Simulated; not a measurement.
# What r²SCAN and CCSD(T) cost for C7H7NS

C7H7NS (SMILES C=Cc1ccc(S)cn1) has 16 atoms, and is taken here as neutral and with spin multiplicity 1. A run at the CCSD(T)/def2-SVP level (165 basis functions) took 3.1 min, on 2 threads of an Intel Xeon at 2.5 GHz (Skylake/Cascade Lake). Every run below took under five minutes.

Neighbour distances include: C–S 1.77 Å, C–N 1.33 to 1.35 Å, C–C 1.35 to 1.47 Å, S–H 1.36 Å. Single points, computed with an electronic-structure code. Each one ran with 2 threads of an Intel Xeon at 2.5 GHz (Skylake/Cascade Lake).

| Method | Basis | Energy (hartree) | Correlation energy (hartree) | Wall time | Notes |
| --- | --- | --- | --- | --- | --- |
| MP2 | def2-TZVPP (388 functions) | −722.70670 | −1.47851 | 82 s | 13 frozen orbitals |
| CCSD(T) | def2-SVP (165 functions) | −722.05424 | −1.31852 | 3.1 min | 13 frozen orbitals |

No cost ratio is given, since the runs differ in settings.

Another geometry was used too. Neighbour distances include: C–S 1.76 Å, C–N 1.31 to 1.33 Å, C–C 1.33 to 1.46 Å, S–H 1.33 Å. Single point, run with an electronic-structure code. Settings: def2-SVP (165 functions); no search from other starts. r²SCAN-D4 took 7.2 s on 2 threads of an Intel Xeon at 2.5 GHz (Skylake/Cascade Lake). Result: energy −723.30134 hartree, HOMO–LUMO gap 3.46 eV.

The CCSD(T)/def2-SVP run was launched with `dft run input.yaml --threads 2 --pin off --max-ram 5220MiB --events-out events.jsonl --progress --plain --runs-dir runs`.

Times are wall-clock times, each measured once on a shared host, where other jobs can slow it. The program was a development build of December 2026, and later builds may differ in speed. Unless noted, its times include a search for a lower state from other starts. Results belong to these settings; their convergence is not shown here.
